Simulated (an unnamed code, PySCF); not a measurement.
What CCSD(T) cost for GaH2SeF3

GaH2SeF3 (SMILES [F][Ga-]([F])([F])[SeH2+]) has 7 atoms, and is taken here as neutral and with spin multiplicity 1. A run at the CCSD(T)/def2-TZVPP level (217 basis functions) finished in 1.9 min in the unnamed code, on 4 threads of an Intel Xeon Platinum 8488C (Sapphire Rapids).

Neighbour distances: Ga–Se 2.60 Å, Ga–F 1.75 Å, Se–H 1.47 Å. Single points, run with the unnamed code. Hardware for each run: 4 threads of an Intel Xeon Platinum 8488C (Sapphire Rapids).

Method     Basis                         Energy (hartree)  Correlation energy (hartree)  HOMO–LUMO gap (eV)  Dipole (D)  Wall time  Notes
LDA        def2-TZVPP (217 functions)    −4619.06114       –                             5.78                –           0.75 s
BLYP-D4    def2-TZVPP (217 functions)    −4627.51614       –                             5.63                –           1.1 s
B97M-V     def2-TZVPP (217 functions)    −4626.50320       –                             6.34                –           4.7 s
r²SCAN-D4  def2-TZVPP (217 functions)    −4627.28282       –                             6.31                5.33        2.5 s      also forces
HF         ANO-RCC-VTZP (204 functions)  −4670.33080       –                             –                   –           2.6 s
HSE06-D4   def2-TZVPP (217 functions)    −4626.59093       –                             7.26                –           2.4 s
LC-ωPBE    def2-TZVPP (217 functions)    −4626.68582       –                             13.03               –           1.8 s
PBE0-D4    def2-TZVPP (217 functions)    −4626.60053       –                             8.04                –           2.1 s
B2PLYP     def2-TZVPP (217 functions)    −4626.52605       –                             –                   –           3.6 s      21 frozen orbitals
MP2        def2-QZVPP (409 functions)    −4624.84843       −1.88827                      –                   –           14 s       21 frozen orbitals
RPA@PBE    def2-TZVPP (217 functions)    −4624.64952       −1.88884                      –                   –           3.1 s      21 frozen orbitals
CCSD(T)    def2-TZVPP (217 functions)    −4624.16384       −1.30663                      –                   –           1.9 min    21 frozen orbitals

On like hardware and at like settings, B2PLYP/def2-TZVPP took about 3.1 times as long as BLYP-D4/def2-TZVPP, RPA@PBE/def2-TZVPP about 2.7 times and CCSD(T)/def2-TZVPP about 97 times. No ratio to BLYP-D4/def2-TZVPP is drawn for r²SCAN-D4/def2-TZVPP or MP2/def2-QZVPP, since the runs differ in settings.

The geometry is the same as above. Single points with forces, run with PySCF 2.14.0. Hardware for each run: 1 thread of an Intel Xeon at 2.7 GHz.

Method  Basis                     Energy (hartree)  HOMO–LUMO gap (eV)  Dipole (D)
PBE     pcseg-1 (106 functions)   −4625.80678       5.84                5.33
HF      def2-SVP (116 functions)  −4621.92517       14.77               5.57
PBE0    def2-SVP (116 functions)  −4625.67419       8.07                5.41

The CCSD(T)/def2-TZVPP run was launched with:
    dft run in.yaml --threads 4 --pin off --events-out ev --progress --plain --max-ram 10444MiB

Times are wall-clock times, each measured once on a shared host, where other jobs can slow it. The times of the unnamed code are those of a development build of December 2026. Unless noted, its times include a search for a lower state from other starts. The results hold for the settings shown, and need not be converged.
